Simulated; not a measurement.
# Si2HOCl: results and run times by method

Si2HOCl has 5 atoms, and is taken here as neutral and with spin multiplicity 3, which need not be its ground state. A run at the PBE0/def2-TZVPD level (181 basis functions) took 5.1 s, on 1 thread of an AMD EPYC 9R45 (Zen 5). Every run below took under ten seconds.

Neighbour distances: Si–Cl 2.12 Å, Si–O 1.66 to 1.68 Å, Si–H 1.54 Å. Single point, computed with an electronic-structure code. Settings: def2-TZVPD (181 functions); unrestricted. PBE0 took 5.1 s on 1 thread of an AMD EPYC 9R45 (Zen 5). Result: energy −1114.59040 hartree.

Another geometry was used too. Neighbour distances: Si–Cl 2.09 Å, Si–O 1.60 to 1.64 Å, Si–H 1.49 Å. Single point, run with an electronic-structure code. Settings: def2-SVP (73 functions); unrestricted; no search from other starts. r²SCAN-D4 took 1.5 s on 1 thread of an AMD EPYC 9R45 (Zen 5). Result: energy −1114.48765 hartree.

The PBE0/def2-TZVPD run was launched with `dft run input.yaml --threads 1 --pin off --max-ram 2610MiB --events-out events.jsonl --progress --plain --runs-dir runs`.

Each time is the wall time of a single run on a host shared with other jobs, which makes it rough. The times of the program are those of a development build of December 2026. Unless noted, its times include a search for a lower state from other starts. The results hold for the settings shown, and need not be converged.
